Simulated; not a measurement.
# C3H4B at 10 levels of theory: results, times and hardware

C3H4B (SMILES C#C[B]C) has 8 atoms, and is taken here as neutral and with spin multiplicity 2. A run at the CCSD(T)/def2-QZVPP level (348 basis functions) finished in 42 s, on one NVIDIA H100 GPU and 2 threads of an AMD EPYC 7R13 (Zen 3). Every run below took under five minutes.

Neighbour distances: C–C 1.22 Å, B–C 1.46 to 1.53 Å, C–H 1.07 to 1.10 Å. Single points, run with an electronic-structure code. Settings: unrestricted.

| Method | Basis | Energy (hartree) | Correlation energy (hartree) | Dipole (D) | Wall time | Hardware | Notes |
| --- | --- | --- | --- | --- | --- | --- | --- |
| LDA | def2-TZVPP (180 functions) | −140.10611 | – | – | 2.1 s | 2 threads, AMD EPYC 7R13 (Zen 3) |  |
| revPBE-D4 | def2-TZVPP (180 functions) | −141.47684 | – | – | 4.1 s | 2 threads, AMD EPYC 7R13 (Zen 3) |  |
| B97M-V | def2-TZVPP (180 functions) | −141.51646 | – | – | 10 s | 2 threads, AMD EPYC 7R13 (Zen 3) |  |
| r²SCAN-D4 | def2-TZVPP (180 functions) | −141.41097 | – | 0.83 | 7.5 s | 2 threads, AMD EPYC 7R13 (Zen 3) | also forces |
| HSE06-D4 | def2-TZVPP (180 functions) | −141.30660 | – | – | 11 s | 2 threads, AMD EPYC 7R13 (Zen 3) |  |
| PBE0-D4 | def2-TZVPP (180 functions) | −141.31561 | – | – | 3.8 s | 2 threads, AMD EPYC 7R13 (Zen 3) |  |
| r²SCAN0-D4 | def2-TZVPP (180 functions) | −141.39484 | – | – | 13 s | 2 threads, AMD EPYC 7R13 (Zen 3) |  |
| B2PLYP | def2-TZVPP (180 functions) | −141.36436 | – | – | 19 s | 2 threads, AMD EPYC 7R13 (Zen 3) | 4 frozen orbitals |
| RPA@PBE | def2-TZVPP (180 functions) | −141.44306 | −0.92382 | – | 15 s | 2 threads, AMD EPYC 7R13 (Zen 3) | 4 frozen orbitals |
| CCSD(T) | def2-TZVPP (180 functions) | −141.16019 | −0.60055 | – | 21 s | 1 × NVIDIA H100 + 2 threads, AMD EPYC 7R13 (Zen 3) | 4 frozen orbitals |
| CCSD(T) | def2-QZVPP (348 functions) | −141.19679 | −0.63117 | – | 42 s | 1 × NVIDIA H100 + 2 threads, AMD EPYC 7R13 (Zen 3) | 4 frozen orbitals |

No ratio to LDA/def2-TZVPP is drawn for the higher levels, because of different hardware or settings or searches for a lower state. ⟨S²⟩ of the unrestricted determinant reaches 0.91, against 0.75 for a pure spin state. A busy host probably lengthened the runs of B2PLYP/def2-TZVPP, CCSD(T)/def2-TZVPP and CCSD(T)/def2-QZVPP.

Neighbour distances at the start: C–C 1.25 Å, B–C 1.46 to 1.54 Å, C–H 1.08 to 1.12 Å. Geometry optimisations, run with an electronic-structure code. Settings: unrestricted.

| Method | Basis | Energy (hartree) | Dipole (D) | Wall time | Hardware |
| --- | --- | --- | --- | --- | --- |
| r²SCAN-D4 | def2-SVP (76 functions) | −141.25094 | 0.84 | 65 s | 1 thread, Arm Neoverse V1 |
| PBE0-D4 | def2-TZVP (148 functions) | −141.31422 | 0.85 | 36 s | 2 threads, AMD EPYC 7R13 (Zen 3) |

No ratio is drawn from the two times, since the runs differ in hardware and settings.

The CCSD(T)/def2-QZVPP run was launched with `dft run in.yaml --threads 2 --pin off --events-out ev --progress --plain --max-ram 32768MiB --backend cuda --devices 0, --max-vram 18GiB`.

Each time is the wall time of a single run on a shared host, where other jobs can slow it. Other jobs may have used the GPU too. The times of the program are those of a development build of December 2026. Unless noted, its times include a search for a lower state from other starts. The results hold for the settings shown, and need not be converged.
